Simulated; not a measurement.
# How long does CCSD(T) take for CH4AlBSi?

CH4AlBSi (SMILES [SiH3][Al]1[B]=[CH]1) has 8 atoms, and is taken here as neutral and with spin multiplicity 1. A run at the CCSD(T)/def2-TZVPP level (202 basis functions) finished in 28 s, on 2 threads of an Intel Xeon Platinum 8488C (Sapphire Rapids).

Neighbour distances include: Al–Si 2.45 Å, Al–C 2.02 Å, Al–B 1.92 Å, B–C 1.37 Å. Single points, computed with an electronic-structure code. Settings: def2-TZVPP (202 functions). Hardware for each run: 2 threads of an Intel Xeon Platinum 8488C (Sapphire Rapids).

| Method | Energy (hartree) | Correlation energy (hartree) | HOMO–LUMO gap (eV) | Wall time | Notes |
| --- | --- | --- | --- | --- | --- |
| PBE-D4 | −596.83195 | – | – | 1.6 s |  |
| r²SCAN-D4 | −597.11299 | – | – | 2.8 s |  |
| B3LYP-D4 | −597.26777 | – | – | 1.9 s |  |
| PBE0-D4 | −596.88837 | – | 4.91 | 2.2 s |  |
| ωB97M-V | −597.13285 | – | – | 6.5 s |  |
| CCSD(T) | −596.16607 | −0.51694 | – | 28 s | 12 frozen orbitals |

At the same numerical settings on the same kind of machine, r²SCAN-D4 took about 1.8 times as long as PBE-D4, ωB97M-V about 4.2 times and CCSD(T) about 18 times.

The CCSD(T) run was launched with `dft run in.yaml --threads 2 --pin off --events-out ev --progress --plain --max-ram 4352MiB`.

Times are wall-clock times, each measured once on a host shared with other jobs, which makes it rough. The program was a development build of December 2026, and later builds may differ in speed. Unless noted, its times include a search for a lower state from other starts. Results belong to these settings; their convergence is not shown here.
